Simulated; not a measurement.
# What PBEsol and r²SCAN cost for Zn2Al14O24

The system is a supercell of composition Zn2Al14O24. A run at the r²SCAN level (40 atoms, 1×1×1 shifted k mesh) took 34 s, on 4 threads of an AMD EPYC 7R13 (Zen 3).

Starting cell: 40 atoms, edges of 5.139, 10.279 and 10.279 Å, angles of 55.3°, 8.56 Å³ per atom. Relaxation of the atoms, computed with an electronic-structure code. Further output: populations. Settings: plane waves to 420 eV with PAW; a 1×1×1 shifted k mesh; spin-polarised; symmetry off. PBEsol took 9.4 s on one NVIDIA H100 GPU and 4 threads of an AMD EPYC 7R13 (Zen 3). Result: gap 0.19 eV.

Cell: 40 atoms, edges of 5.139, 10.279 and 10.279 Å, angles of 55.3°, 8.56 Å³ per atom. Its atoms' positions may differ from those above. Single point with forces, populations and analysis of states, computed with an electronic-structure code. Settings: plane waves to 500 eV with PAW; a 1×1×1 shifted k mesh; spin-polarised; symmetry off. r²SCAN took 34 s on 4 threads of an AMD EPYC 7R13 (Zen 3). Result: gap 0.11 eV, largest force 0.299 eV/Å, net moment 2.00 μB.

The r²SCAN run was launched with `dft run in.yaml --threads 4 --pin off --max-ram 42750MiB --runs-dir r --events-out ev --progress --plain`.

Each time is the wall time of a single run on a host shared with other jobs, which makes it rough. Other jobs may have used the GPU too. The program was a development build of December 2026, and later builds may differ in speed. With spin, its times can include a search for a lower state. Gaps lie between the cell's highest filled and lowest empty level on the k mesh. The 1×1×1 mesh is coarse, and a denser one would cost more. Some runs may not have reached the lowest state. The results hold for the settings shown, and need not be converged.
